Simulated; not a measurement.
# How long does r²SCAN take for InSi2HF2?

InSi2HF2 (SMILES F[SiH][Si].[F][In]) has 6 atoms, and is taken here as neutral and with spin multiplicity 3, which need not be its ground state. A run at the r²SCAN-D4/def2-SVP level (95 basis functions) took 3.6 s, on 1 thread of an Intel Xeon 6975P-C (Granite Rapids). Every run below took under ten seconds.

Neighbour distances: In–F 2.13 Å, Si–Si 2.22 Å, Si–F 1.71 Å, Si–H 1.48 Å. No bond of normal length joins Si2HF and InF, which come within 2.81 Å. Single points, run with an electronic-structure code. Settings: unrestricted. Hardware for each run: 1 thread of an Intel Xeon 6975P-C (Granite Rapids).

| Method | Basis | Energy (hartree) | Wall time | Notes |
| --- | --- | --- | --- | --- |
| r²SCAN-D4 | def2-SVP (95 functions) | −968.99641 | 3.6 s | no search from other starts; core potential |
| HF | STO-3G (56 functions) | −6450.55637 | 5.7 s |  |

No cost ratio is given, since the runs differ in settings.

The r²SCAN-D4/def2-SVP run was launched with `dft run input.yaml --threads 1 --pin off --max-ram 2610MiB --events-out events.jsonl --progress --plain --runs-dir runs`.

Each time is the wall time of a single run on a shared host, where other jobs can slow it. The times of the program are those of a development build of December 2026. Unless noted, its times include a search for a lower state from other starts. Results belong to these settings; their convergence is not shown here.
